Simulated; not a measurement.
# Si63C63Te: results and run times by method

The system is a supercell of composition Si63C63Te. A run at the HSE06 level (127 atoms, 1×1×1 shifted k mesh) needed 30 s, on one NVIDIA H100 GPU and 5 threads of an AMD EPYC 7R13 (Zen 3), building on an earlier run.

Cell: 127 atoms, edges of 12.388 Å, angles of 60°, 10.58 Å³ per atom. Single points with forces, run with an electronic-structure code. Settings: no spin polarisation. Hardware for each run: one NVIDIA H100 GPU and 5 threads of an AMD EPYC 7R13 (Zen 3).

| Method | Basis | k mesh | Gap (eV) | Largest force (eV/Å) | Wall time | Notes |
| --- | --- | --- | --- | --- | --- | --- |
| PBE | PAW (an earlier set), 420 eV | 2×2×2 shifted | 0.50 | 0.278 | 15 s | started from an earlier run; also populations and analysis of states |
| r²SCAN | PAW (an earlier set), 500 eV | 2×2×2 shifted | 0.69 | 0.500 | 7.1 s |  |
| HSE06 | PAW (an earlier set), 420 eV | 1×1×1 shifted | 1.29 | 0.188 | 30 s | started from an earlier run; also populations and analysis of states |

No ratio to PBE is drawn for r²SCAN or HSE06, since the runs differ in settings.

Times are wall-clock times, each measured once on a host shared with other jobs, which makes it rough. Other jobs may have used the GPU too. The times of the program are those of a development build of December 2026. Gaps lie between the cell's highest filled and lowest empty level on the k mesh. The results hold for the settings shown, and need not be converged.
